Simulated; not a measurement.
# The cost of calculations on LiScF4

The system is a crystal of composition LiScF4. A run at the r²SCAN level (12 atoms, 7×7×7 k mesh) finished in 56 s, on 1 thread of an Arm Neoverse V2. Every run below took under a minute.

Cell: 12 atoms, space group I4_1/a, edges of 6.147 Å, angles of 132.2°, 132.2° and 69.9°, 10.41 Å³ per atom. Single points with forces, stress, populations and field gradients, computed with an electronic-structure code. Settings: a 7×7×7 k mesh; no spin polarisation. Hardware for each run: 1 thread of an Arm Neoverse V2.
- PBE (plane waves to 420 eV with PAW; also fields on a grid): 28 s; gap 6.31 eV, pressure 3.4 GPa, largest force 0.004 eV/Å
- r²SCAN (plane waves to 500 eV with PAW): 56 s; gap 6.95 eV, pressure −0.9 GPa, largest force 0.084 eV/Å

No cost ratio is given, since the runs differ in settings.

Starting cell: 12 atoms, space group I4_1/a, edges of 6.122 Å, angles of 132°, 132° and 70.2°, 10.34 Å³ per atom. Relaxation of cell and atoms, run with an electronic-structure code. Further output: fields on a grid. Settings: plane waves to 500 eV with PAW; a 6×6×6 k mesh; no spin polarisation. r²SCAN+rVV10 took 55 s on 4 threads of an Arm Neoverse V1. Result: relaxed volume 10.23 Å³/atom, gap 7.04 eV.

The r²SCAN run was launched with `dft run input.yaml --threads 1 --pin off --max-ram 2560MiB --backend cpu --events-out ev --progress --plain --runs-dir out`.

Times are wall-clock times, each measured once on a host shared with other jobs, which makes it rough. The times of the program are those of a development build of December 2026. Gaps are read on the k mesh, which can miss the band edges. Results belong to these settings; their convergence is not shown here.
